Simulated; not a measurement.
Timings for C2H4O3Ti: HF and r²SCAN

C2H4O3Ti has 10 atoms, and is taken here as neutral and with spin multiplicity 3, which need not be its ground state. A run at the r²SCAN-D4/def2-SVP level (121 basis functions) took 3.3 s, on 2 threads of an Intel Xeon 6975P-C (Granite Rapids).

Neighbour distances include: Ti–O 1.72 Å, Ti–C 2.11 to 2.12 Å, C–O 1.35 Å, C–C 1.28 Å. Single points, computed with an electronic-structure code. Settings: unrestricted. Each one ran with 2 threads of an Intel Xeon 6975P-C (Granite Rapids).

Method     Basis                     Energy (hartree)  Wall time  Notes
r²SCAN-D4  def2-SVP (121 functions)  −1153.22727       3.3 s      no search from other starts
HF         STO-3G (47 functions)     −1138.46852       1.4 s

No ratio is drawn from the two times, since the runs differ in settings.

The r²SCAN-D4/def2-SVP run was launched with:
    dft run input.yaml --threads 2 --pin off --max-ram 5220MiB --events-out events.jsonl --progress --plain --runs-dir runs

Times are wall-clock times, each measured once on a shared host, where other jobs can slow it. The times of the program are those of a development build of December 2026. Unless noted, its times include a search for a lower state from other starts. The results hold for the settings shown, and need not be converged.
